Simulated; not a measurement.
# SnPHO3 at 5 levels of theory: results, times and hardware

The system is a crystal of composition SnPHO3. A run at the HSE06 level (12 atoms, 4×4×4 k mesh) took 2.7 min, on one NVIDIA H100 GPU and 2 threads of an AMD EPYC 7R13 (Zen 3).

Cell: 12 atoms, space group Cc, edges of 7.007, 7.007 and 4.648 Å, angles of 105.7°, 105.7° and 119.6°, 13.95 Å³ per atom. Single points with forces, stress and bands on a path, computed with an electronic-structure code. Settings: no spin polarisation. Each one ran with one NVIDIA H100 GPU and 2 threads of an AMD EPYC 7R13 (Zen 3).

| Method | Basis | k mesh | Gap (eV) | Pressure (GPa) | Largest force (eV/Å) | Wall time | Notes |
| --- | --- | --- | --- | --- | --- | --- | --- |
| PBE | PAW, 420 eV | 6×6×6 | 3.51 | 5.4 | 0.486 | 33 s |  |
| r²SCAN | PAW, 500 eV | 6×6×6 | 3.85 | 0.8 | 0.056 | 38 s |  |
| HSE06 | PAW, 420 eV | 4×4×4 | 4.45 | 0.9 | 0.271 | 2.7 min | also fields on a grid |
| PBE0 | PAW, 420 eV | 4×4×4 | 5.17 | 0.8 | 0.273 | 3.2 min |  |

No ratio to PBE is drawn for r²SCAN, HSE06 or PBE0, since the runs differ in settings.

Starting cell: 12 atoms, space group Cc, edges of 7.038, 7.038 and 4.740 Å, angles of 105.6°, 105.6° and 119.4°, 14.40 Å³ per atom. Relaxation of cell and atoms, computed with an electronic-structure code. Settings: plane waves to 500 eV with PAW; a 4×4×6 k mesh; no spin polarisation. r²SCAN+rVV10 took 41 s on one NVIDIA H100 GPU and 2 threads of an AMD EPYC 7R13 (Zen 3). Result: relaxed volume 13.95 Å³/atom, gap 3.81 eV.

Times are wall-clock times, each measured once on a shared host, where other jobs can slow it. Other jobs may have used the GPU too. The times of the program are those of a development build of December 2026. Gaps are read on the k mesh, which can miss the band edges. Results belong to these settings; their convergence is not shown here.
